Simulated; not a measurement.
# C2H6BFO: results and run times by method

C2H6BFO has 11 atoms, and is taken here as neutral and with spin multiplicity 1. A run at the CCSD(T)/def2-TZVPP level (239 basis functions) finished in 1.9 min, on 4 threads of an Arm Neoverse V1. Every run below took under five minutes.

Neighbour distances include: C–F 1.36 Å, C–O 1.50 Å, B–O 1.72 Å, C–C 1.49 Å. Single points, computed with an electronic-structure code. Each run used 4 threads of an Arm Neoverse V1.

| Method | Basis | Energy (hartree) | Correlation energy (hartree) | HOMO–LUMO gap (eV) | Dipole (D) | Wall time | Notes |
| --- | --- | --- | --- | --- | --- | --- | --- |
| LDA | def2-TZVPP (239 functions) | −277.62763 | – | 6.10 | – | 1.1 s |  |
| revPBE-D4 | def2-TZVPP (239 functions) | −279.76232 | – | 6.16 | – | 1.7 s |  |
| B97M-V | def2-TZVPP (239 functions) | −279.78259 | – | 6.80 | – | 8.5 s |  |
| r²SCAN-D4 | def2-TZVPP (239 functions) | −279.68830 | – | 6.97 | 1.55 | 4.7 s | also forces |
| HSE06-D4 | def2-TZVPP (239 functions) | −279.51243 | – | 7.77 | – | 6.0 s |  |
| PBE0-D4 | def2-TZVPP (239 functions) | −279.52699 | – | 8.55 | – | 2.2 s |  |
| r²SCAN0-D4 | def2-TZVPP (239 functions) | −279.65461 | – | 9.10 | – | 3.8 s |  |
| PBE-QIDH | def2-TZVPP (239 functions) | −279.48394 | – | – | – | 4.4 s | 5 frozen orbitals |
| MP2 | def2-QZVPP (465 functions) | −279.32612 | −1.01549 | – | – | 18 s | 5 frozen orbitals |
| RPA@PBE | def2-TZVPP (239 functions) | −279.75381 | −1.51274 | – | – | 4.3 s | 5 frozen orbitals |
| CCSD(T) | def2-TZVPP (239 functions) | −279.30989 | −1.01174 | – | – | 1.9 min | 5 frozen orbitals |

On like hardware and at like settings, PBE-QIDH/def2-TZVPP took about 4.2 times as long as LDA/def2-TZVPP, RPA@PBE/def2-TZVPP about 4.1 times and CCSD(T)/def2-TZVPP about 110 times. No ratio to LDA/def2-TZVPP is drawn for r²SCAN-D4/def2-TZVPP or MP2/def2-QZVPP, since the runs differ in settings.

The CCSD(T)/def2-TZVPP run was launched with `dft run in.yaml --threads 4 --pin off --events-out ev --progress --plain --max-ram 10444MiB`.

Each time is the wall time of a single run on a host shared with other jobs, which makes it rough. The times of the program are those of a development build of December 2026. Unless noted, its times include a search for a lower state from other starts. The results hold for the settings shown, and need not be converged.
